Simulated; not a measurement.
# The cost of calculations on Na31MoF32

The system is a supercell of composition Na31MoF32 with a charge of −1 per cell. A run at the HSE06 level (64 atoms, 1×1×1 shifted k mesh) needed 62 s, on one NVIDIA GB300 GPU and 8 threads of an Arm Neoverse V2. Every run below took under five minutes.

Cell: 64 atoms, edges of 9.260 Å, angles of 90°, 12.41 Å³ per atom. Single point with forces, populations and analysis of states, run with an electronic-structure code. Settings: plane waves to 420 eV with PAW; a 1×1×1 shifted k mesh; spin-polarised; symmetry off. HSE06 took 62 s on one NVIDIA GB300 GPU and 8 threads of an Arm Neoverse V2. Result: gap 0.38 eV, largest force 0.392 eV/Å, net moment 2.00 μB.

At one k point in this cell, the results of HSE06 may be off.

Starting cell: 64 atoms, edges of 9.260 Å, angles of 90°, 12.41 Å³ per atom. Its atoms' positions may differ from those above. Relaxation of the atoms, computed with an electronic-structure code. Further output: populations. Settings: plane waves to 420 eV with PAW; a 1×1×1 shifted k mesh; no spin polarisation; symmetry off. PBEsol took 7.7 s on one NVIDIA GB200 GPU and 8 threads of an Arm Neoverse V2. Result: gap 0.09 eV.

The HSE06 run was launched with `dft run in.yaml --threads 8 --pin off --max-ram 118750MiB --runs-dir r --events-out ev --progress --plain --backend cuda --devices 0,`.

Times are wall-clock times, each measured once on a shared host, where other jobs can slow it. Other jobs may have used the GPU too. The program was a development build of December 2026, and later builds may differ in speed. With spin, its times can include a search for a lower state. Gaps lie between the cell's highest filled and lowest empty level on the k mesh. The results hold for the settings shown, and need not be converged.
